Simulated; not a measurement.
# How long does CCSD(T) take for AlB2H4Cl?

AlB2H4Cl has 8 atoms, and is taken here as neutral and with spin multiplicity 1. A run at the CCSD(T)/def2-TZVPP level (202 basis functions) took 38 s, on 2 threads of an Arm Neoverse V2.

Neighbour distances include: B–Cl 1.76 Å, Al–B 2.04 to 2.08 Å, B–B 1.61 Å, Al–H 1.58 to 1.83 Å. Single points, computed with an electronic-structure code. Settings: def2-TZVPP (202 functions). Hardware for each run: 2 threads of an Arm Neoverse V2.

| Method | Energy (hartree) | Correlation energy (hartree) | HOMO–LUMO gap (eV) | Wall time | Notes |
| --- | --- | --- | --- | --- | --- |
| PBE-D4 | −754.35960 | – | – | 2.1 s |  |
| r²SCAN-D4 | −754.67639 | – | – | 4.3 s |  |
| B3LYP-D4 | −754.82336 | – | – | 2.8 s |  |
| PBE0-D4 | −754.43191 | – | 4.84 | 2.9 s |  |
| ωB97M-V | −754.68742 | – | – | 9.0 s |  |
| CCSD(T) | −753.69364 | −0.57092 | – | 38 s | 12 frozen orbitals |

With matching settings and hardware, r²SCAN-D4 took about 2.0 times as long as PBE-D4, ωB97M-V about 4.2 times and CCSD(T) about 17 times.

The CCSD(T) run was launched with `dft run in.yaml --threads 2 --pin off --events-out ev --progress --plain --max-ram 4352MiB`.

Times are wall-clock times, each measured once on a host shared with other jobs, which makes it rough. The times of the program are those of a development build of December 2026. Unless noted, its times include a search for a lower state from other starts. The results hold for the settings shown, and need not be converged.
